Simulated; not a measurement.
# C8H22N2O2Ti: results and run times by method

C8H22N2O2Ti has 35 atoms, and is taken here with a charge of −1 and with spin multiplicity 2. A run at the PBE0-D4/def2-SVP level (309 basis functions) finished in 47 s, on 4 threads of an AMD EPYC 7B13 (Zen 3). Every run below took under a minute.

Neighbour distances include: Ti–O 1.80 to 1.81 Å, Ti–N 1.89 to 1.90 Å, Ti–C 2.89 Å, C–O 1.40 Å. Single points, computed with an electronic-structure code. Settings: def2-SVP (309 functions); unrestricted; no search from other starts. Hardware for each run: 4 threads of an AMD EPYC 7B13 (Zen 3).

| Method | Energy (hartree) | Wall time | Notes |
| --- | --- | --- | --- |
| PBE-D4 | −1426.18428 | 17 s | started from an earlier run |
| PBE0-D4 | −1426.25824 | 47 s |  |

No ratio is drawn from the two times, since the runs differ in settings. The highest filled level lies above zero in at least one run, where the extra charge is then held only by the finite basis.

The PBE0-D4 run was launched with `dft run in.yaml --threads 4 --pin off --events-out ev --progress --plain --max-ram 6963MiB`.

Each time is the wall time of a single run on a shared host, where other jobs can slow it. The times of the program are those of a development build of December 2026. Results belong to these settings; their convergence is not shown here.
